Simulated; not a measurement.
# What HF and r²SCAN cost for CB2ClF

CB2ClF (SMILES F[B+][B-]#CCl) has 5 atoms, and is taken here as neutral and with spin multiplicity 1. A run at the r²SCAN-D4/def2-SVP level (74 basis functions) needed 0.74 s, on 1 thread of an Intel Xeon 6975P-C (Granite Rapids). Every run below took under ten seconds.

Neighbour distances: C–Cl 1.64 Å, B–F 1.28 Å, B–C 1.34 Å, B–B 1.49 Å. Single points, run with an electronic-structure code. Each run used 1 thread of an Intel Xeon 6975P-C (Granite Rapids).
- r²SCAN-D4 (def2-SVP, 74 functions; no search from other starts): 0.74 s; energy −647.35005 hartree, HOMO–LUMO gap 3.02 eV
- HF (STO-3G, 29 functions): 0.10 s; energy −638.61306 hartree

No cost ratio is given, since the runs differ in settings.

The r²SCAN-D4/def2-SVP run was launched with `dft run input.yaml --threads 1 --pin off --max-ram 2610MiB --events-out events.jsonl --progress --plain --runs-dir runs`.

Each time is the wall time of a single run on a host shared with other jobs, which makes it rough. The times of the program are those of a development build of December 2026. Unless noted, its times include a search for a lower state from other starts. Results belong to these settings; their convergence is not shown here.
